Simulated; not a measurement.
# How long does HSE06 take for MgGeP2?

The system is a crystal of composition MgGeP2. A run at the HSE06 level (8 atoms, 4×4×4 k mesh) needed 2.5 min, on 4 threads of an Arm Neoverse V1. Every run below took under five minutes.

Cell: 8 atoms, space group I-42d, edges of 6.697 Å, angles of 129°, 129° and 74.9°, 22.05 Å³ per atom. Single points with forces, stress and bands on a path, run with an electronic-structure code. Settings: no spin polarisation. Each run used 4 threads of an Arm Neoverse V1.
- PBE (plane waves to 420 eV with PAW; 6×6×6 mesh): 14 s; gap 1.48 eV, pressure 1.7 GPa, largest force 0.153 eV/Å
- r²SCAN (plane waves to 500 eV with PAW; 6×6×6 mesh; also fields on a grid): 16 s; gap 1.74 eV, pressure 0.0 GPa, largest force 0.001 eV/Å
- HSE06 (plane waves to 420 eV with PAW; 4×4×4 mesh): 2.5 min; gap 2.12 eV, pressure −0.1 GPa, largest force 0.019 eV/Å
- PBE0 (plane waves to 420 eV with PAW; 4×4×4 mesh; also fields on a grid): 2.8 min; gap 2.77 eV, pressure −0.2 GPa, largest force 0.033 eV/Å

No ratio to PBE is drawn for r²SCAN, HSE06 or PBE0, since the runs differ in settings.

Starting cell: 8 atoms, space group I-42d, edges of 6.669 Å, angles of 128.8°, 128.8° and 75.4°, 21.93 Å³ per atom. Relaxation of cell and atoms, computed with an electronic-structure code. Settings: plane waves to 500 eV with PAW; a 6×6×6 k mesh; no spin polarisation. r²SCAN+rVV10 took 39 s on 4 threads of an Arm Neoverse V1. Result: relaxed volume 21.90 Å³/atom, gap 1.65 eV.

The HSE06 run was launched with `dft run input.yaml --threads 4 --pin off --max-ram 5529MiB --backend cpu --events-out ev --progress --plain --runs-dir out`.

Times are wall-clock times, each measured once on a shared host, where other jobs can slow it. The times of the program are those of a development build of December 2026. Gaps are read on the k mesh, which can miss the band edges. Results belong to these settings; their convergence is not shown here.
